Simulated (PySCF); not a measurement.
C3GdN3 at 4 levels of theory: results, times and hardware

C3GdN3 has 7 atoms, and is taken here as neutral and with spin multiplicity 1. A run at the B3LYP level (117 basis functions) needed 12 s in PySCF, on 2 threads of an AMD EPYC 7R43 (Zen 3), building on an earlier run. Every run below took under a minute.

Neighbour distances: Gd–C 2.37 Å, C–N 1.17 Å. Single points with forces, computed with PySCF 2.14.0. Settings: Gd lcecp-1-SVP with ECP53, C def2-SVP, N def2-SVP (117 functions); density fitting; 7 f electrons in the core, outside the multiplicity; started from an earlier run. Each run used 2 threads of an AMD EPYC 7R43 (Zen 3).

Method  Energy (hartree)  HOMO–LUMO gap (eV)  Wall time
BLYP    −314.16595        3.49                14 s
revPBE  −314.21934        3.67                14 s
HF      −312.22906        11.79               5.7 s
B3LYP   −314.26011        5.41                12 s

No ratio to BLYP is drawn for B3LYP, because of a start from an earlier run.

The B3LYP run was launched with:
    OMP_NUM_THREADS=2 python run.py

Each time is the wall time of a single run on a shared host, where other jobs can slow it. Results belong to these settings; their convergence is not shown here.
